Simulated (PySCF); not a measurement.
# Timings for C5H4F2O: KT2, PBE0 and more

C5H4F2O (SMILES COC(F)=C1C=C1F) has 12 atoms, and is taken here as neutral and with spin multiplicity 1. A TDDFT calculation at the PBE0/def2-SVPD level (201 basis functions) took 30 s in PySCF, on 1 thread of an Arm Neoverse V1. Every run below took under five minutes.

Neighbour distances: C–F 1.30 to 1.37 Å, C–O 1.35 to 1.42 Å, C–C 1.31 to 1.48 Å, C–H 1.06 to 1.09 Å. TDDFT calculations with polarisability, computed with PySCF 2.14.0 (with in-house routines). Settings: density fitting. Each run used 1 thread of an Arm Neoverse V1.
- KT2 (ANO-RCC-VDZP, 132 functions; 1 singlet and 5 triplets): 60 s; lowest singlet excitation 3.81 eV, HOMO–LUMO gap 3.41 eV
- PW91 (pcSseg-0, 80 functions; 3 singlets and 2 triplets; continuum solvent, chloroform): 6.6 s; lowest singlet excitation 3.83 eV, HOMO–LUMO gap 3.41 eV
- PBE0 (def2-SVPD, 201 functions; 6 singlets and 2 triplets; also fields on a grid): 30 s; lowest singlet excitation 4.34 eV, HOMO–LUMO gap 5.46 eV

No ratio to KT2/ANO-RCC-VDZP is drawn for PBE0/def2-SVPD, since the runs differ in settings.

Each time is the wall time of a single run on a shared host, where other jobs can slow it. The results hold for the settings shown, and need not be converged.
